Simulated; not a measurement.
C13H14OS at 4 levels of theory: results, times and hardware

C13H14OS has 29 atoms, and is taken here as neutral and with spin multiplicity 1. A run at the MP2/def2-SVP level (284 basis functions) needed 21 s, on 4 threads of an Arm Neoverse V2, building on an earlier run. Every run below took under five minutes.

Neighbour distances include: S–O 1.94 Å, C–S 1.80 to 1.92 Å, C–C 1.39 to 1.40 Å, O–H 0.97 Å. Single points, computed with an electronic-structure code. Settings: no search from other starts; started from an earlier run. Hardware for each run: 4 threads of an Arm Neoverse V2.

Method     Basis                      Energy (hartree)  Correlation energy (hartree)  HOMO–LUMO gap (eV)  Dipole (D)  Wall time  Notes
PBE-D4     def2-TZVP (555 functions)  −976.49817        –                             3.20                –           18 s
r²SCAN-D4  def2-TZVP (555 functions)  −977.02161        –                             3.56                2.64        38 s       also forces
PBE0-D4    def2-TZVP (555 functions)  −976.56798        –                             5.28                2.78        61 s       also forces
MP2        def2-SVP (284 functions)   −974.20275        −2.06819                      –                   –           21 s       19 frozen orbitals

No ratio to PBE-D4/def2-TZVP is drawn for r²SCAN-D4/def2-TZVP, PBE0-D4/def2-TZVP or MP2/def2-SVP, since the runs differ in settings.

The MP2/def2-SVP run was launched with:
    dft run in.yaml --threads 4 --pin off --events-out ev --progress --plain --max-ram 6963MiB

Each time is the wall time of a single run on a host shared with other jobs, which makes it rough. The program was a development build of December 2026, and later builds may differ in speed. Results belong to these settings; their convergence is not shown here.
